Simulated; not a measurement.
# What HF and r²SCAN cost for SnPHO

SnPHO (SMILES O=[PH]=[Sn]) has 4 atoms, and is taken here as neutral and with spin multiplicity 3, which need not be its ground state. A run at the r²SCAN-D4/def2-SVP level (63 basis functions) took 8.8 s, on 1 thread of an AMD EPYC (Zen 3). Every run below took under a minute.

Neighbour distances: Sn–P 2.47 Å, P–O 1.47 Å, P–H 1.43 Å. Single points, run with an electronic-structure code. Settings: unrestricted. Each one ran with 1 thread of an AMD EPYC (Zen 3).

| Method | Basis | Energy (hartree) | Wall time | Notes |
| --- | --- | --- | --- | --- |
| r²SCAN-D4 | def2-SVP (63 functions) | −631.28663 | 8.8 s | no search from other starts; core potential |
| HF | STO-3G (42 functions) | −6374.50462 | 20 s |  |

No cost ratio is given, since the runs differ in settings. ⟨S²⟩ of the unrestricted determinant reaches 2.16, against 2.00 for a pure spin state. A busy host probably lengthened the runs of r²SCAN-D4/def2-SVP and HF/STO-3G.

The r²SCAN-D4/def2-SVP run was launched with `dft run input.yaml --threads 1 --pin off --max-ram 2610MiB --events-out events.jsonl --progress --plain --runs-dir runs`.

Each time is the wall time of a single run on a shared host, where other jobs can slow it. The program was a development build of December 2026, and later builds may differ in speed. Unless noted, its times include a search for a lower state from other starts. Results belong to these settings; their convergence is not shown here.
